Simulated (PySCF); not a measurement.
# C6H9NS: results and run times by method

C6H9NS (SMILES CC(C#N)SC1CC1) has 17 atoms, and is taken here as neutral and with spin multiplicity 1. An NMR calculation at the PBE0/pcSseg-1 level (188 basis functions) needed 31 s in PySCF, on 1 thread of an Arm Neoverse V1.

Neighbour distances: C–S 1.79 to 1.86 Å, C–N 1.14 Å, C–C 1.44 to 1.52 Å, C–H 1.08 to 1.10 Å. NMR calculations, run with PySCF 2.14.0 (with in-house routines). Settings: density fitting. Each run used 1 thread of an Arm Neoverse V1.

| Method | Basis | Mean C shielding (ppm) | Mean H shielding (ppm) | HOMO–LUMO gap (eV) | Wall time | Notes |
| --- | --- | --- | --- | --- | --- | --- |
| OLYP | 3-21G (94 functions) | 172.2 | 31.49 | 4.88 | 16 s | also field gradients and a triplet excitation |
| PBE0 | pcSseg-1 (188 functions) | 149.8 | 30.02 | 6.70 | 31 s | continuum solvent, acetonitrile |

No cost ratio is given, since the runs differ in settings.

Times are wall-clock times, each measured once on a shared host, where other jobs can slow it. Results belong to these settings; their convergence is not shown here.
